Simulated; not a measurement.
# Timings for LaCl3: PBE, HSE06 and more

The system is a crystal of composition LaCl3. A run at the HSE06 level (4 atoms, 4×4×4 k mesh) needed 44 s, on 2 threads of an Arm Neoverse V2. Every run below took under a minute.

Cell: 4 atoms, space group Pm-3m, edges of 5.591 Å, angles of 90°, 43.68 Å³ per atom. Single points with forces and stress, computed with an electronic-structure code. Settings: no spin polarisation. Hardware for each run: 2 threads of an Arm Neoverse V2.

| Method | Basis | k mesh | Gap (eV) | Pressure (GPa) | Wall time | Notes |
| --- | --- | --- | --- | --- | --- | --- |
| PBE | PAW, 420 eV | 6×6×6 | 4.13 | 0.0 | 2.1 s |  |
| r²SCAN | PAW, 500 eV | 6×6×6 | 4.78 | −0.1 | 8.5 s | also populations and fields on a grid |
| HSE06 | PAW, 420 eV | 4×4×4 | 5.67 | −0.2 | 44 s | also populations and fields on a grid |

No ratio to PBE is drawn for r²SCAN or HSE06, since the runs differ in settings.

The HSE06 run was launched with `dft run input.yaml --threads 2 --pin off --max-ram 2662MiB --backend cpu --events-out ev --progress --plain --runs-dir out`.

Times are wall-clock times, each measured once on a host shared with other jobs, which makes it rough. The times of the program are those of a development build of December 2026. Gaps are read on the k mesh, which can miss the band edges. The results hold for the settings shown, and need not be converged.
